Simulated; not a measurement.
# FeCo3 at 2 levels of theory: results, times and hardware

The system is a crystal of composition FeCo3. A relaxation of cell and atoms at the r²SCAN level (4 atoms, 6×6×6 k mesh) needed 93 s, on 1 thread of an Arm Neoverse V1. Every run below took under five minutes.

Starting cell: 4 atoms, space group Fm-3m, edges of 4.059 Å, angles of 60°, 11.82 Å³ per atom. Relaxations of cell and atoms, run with an electronic-structure code. Further output: populations. Settings: a 6×6×6 k mesh; spin-polarised.

| Method | Basis | Relaxed volume (Å³/atom) | Gap (eV) | Net moment (μB) | Wall time | Hardware |
| --- | --- | --- | --- | --- | --- | --- |
| PBE | PAW, 420 eV | 11.29 | none | 8.09 | 11 s | 1 thread, Intel Xeon 6975P-C (Granite Rapids) |
| r²SCAN | PAW, 500 eV | 11.17 | none | 8.58 | 93 s | 1 thread, Arm Neoverse V1 |

No ratio is drawn from the two times, since the runs differ in hardware and settings.

The r²SCAN run was launched with `dft run input.yaml --threads 1 --pin off --max-ram 3072MiB --backend cpu --events-out ev --progress --plain --runs-dir out`.

Times are wall-clock times, each measured once on a shared host, where other jobs can slow it. The times of the program are those of a development build of December 2026. Some runs may not have reached the lowest state. The results hold for the settings shown, and need not be converged.
